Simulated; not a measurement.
# Si2H2Cl: results and run times by method

Si2H2Cl has 5 atoms, and is taken here as neutral and with spin multiplicity 2. A run at the CCSD(T)/def2-TZVPP level (154 basis functions) finished in 47 s, on 2 threads of an Arm Neoverse V2.

Neighbour distances: Si–Cl 2.05 Å, Si–Si 2.26 Å, Si–H 1.49 to 1.54 Å. Single points, run with an electronic-structure code. Settings: def2-TZVPP (154 functions); unrestricted. Each run used 2 threads of an Arm Neoverse V2.
- PBE-D4: 3.7 s; energy −1039.90065 hartree
- r²SCAN-D4: 9.0 s; energy −1040.29529 hartree
- B3LYP-D4: 4.8 s; energy −1040.44263 hartree
- PBE0-D4: 4.4 s; energy −1039.98750 hartree
- ωB97M-V: 15 s; energy −1040.30952 hartree
- CCSD(T) (15 frozen orbitals): 47 s; energy −1038.98777 hartree, correlation energy −0.46435 hartree

No ratio to PBE-D4 is drawn for the higher levels, because of different settings or searches for a lower state.

The CCSD(T) run was launched with `dft run in.yaml --threads 2 --pin off --events-out ev --progress --plain --max-ram 4352MiB`.

Each time is the wall time of a single run on a host shared with other jobs, which makes it rough. The program was a development build of December 2026, and later builds may differ in speed. Unless noted, its times include a search for a lower state from other starts. Results belong to these settings; their convergence is not shown here.
